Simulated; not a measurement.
# The cost of calculations on Si46C48O

The system is a supercell of composition Si46C48O. A run at the HSE06 level (95 atoms, 1×1×1 shifted k mesh) finished in 28 s, on one NVIDIA H100 GPU and 4 threads of an AMD EPYC 7R13 (Zen 3). Every run below took under a minute.

Cell: 95 atoms, edges of 9.234, 10.663 and 10.076 Å, angles of 90°, 10.44 Å³ per atom. Single point with forces, populations, fields on a grid and analysis of states, run with an electronic-structure code. Settings: plane waves to 420 eV with PAW; a 1×1×1 shifted k mesh; no spin polarisation; symmetry off. HSE06 took 28 s on one NVIDIA H100 GPU and 4 threads of an AMD EPYC 7R13 (Zen 3). Result: gap 0.37 eV, largest force 0.884 eV/Å.

At one k point in this cell, the results of HSE06 may be off. The forces show that the atoms are well away from equilibrium.

Starting cell: 95 atoms, edges of 9.234, 10.663 and 10.076 Å, angles of 90°, 10.44 Å³ per atom. Its atoms' positions may differ from those above. Relaxation of the atoms, computed with an electronic-structure code. Further output: populations. Settings: plane waves to 420 eV with PAW; a 1×1×1 shifted k mesh; no spin polarisation; symmetry off. PBEsol took 23 s on one NVIDIA H100 GPU and 4 threads of an AMD EPYC 7R13 (Zen 3). Result: gap 0.08 eV.

The HSE06 run was launched with `dft run in.yaml --threads 4 --pin off --max-ram 42750MiB --runs-dir r --events-out ev --progress --plain --backend cuda --devices 0, --max-vram 37GiB`.

Each time is the wall time of a single run on a shared host, where other jobs can slow it. Other jobs may have used the GPU too. The times of the program are those of a development build of December 2026. Gaps lie between the cell's highest filled and lowest empty level on the k mesh. Results belong to these settings; their convergence is not shown here.
